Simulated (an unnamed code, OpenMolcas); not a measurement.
# VNH2F3: HF and r²SCAN0

VNH2F3 has 7 atoms, and is taken here as neutral and with spin multiplicity 2. A geometry optimisation at the r²SCAN0-D4/def2-SVP level (97 basis functions) finished in 3.3 min in the unnamed code, on 1 thread of an Arm Neoverse N1.

Neighbour distances at the start: V–F 1.74 Å, V–N 1.80 Å, N–H 1.03 Å. Geometry optimisation, computed with the unnamed code. Settings: def2-SVP (97 functions); unrestricted. r²SCAN0-D4 took 3.3 min on 1 thread of an Arm Neoverse N1. Result: energy −1299.00444 hartree, dipole 2.98 D.

Another geometry was used too. Neighbour distances: V–F 1.63 to 1.73 Å, V–N 1.78 Å, N–H 1.02 Å. Single point, run with OpenMolcas 26.06. Settings: ANO-RCC-MB (40 functions); restricted open-shell; DKH2; HF. Result: energy −1302.34935 hartree, dipole 1.91 D.

The r²SCAN0-D4/def2-SVP run was launched with `dft run input.yaml --threads 1 --pin off --max-ram 2560MiB --backend cpu --events-out ev --progress --plain --runs-dir out`.

Times are wall-clock times, each measured once on a host shared with other jobs, which makes it rough. The times of the unnamed code are those of a development build of December 2026. Unless noted, its times include a search for a lower state from other starts. Results belong to these settings; their convergence is not shown here.
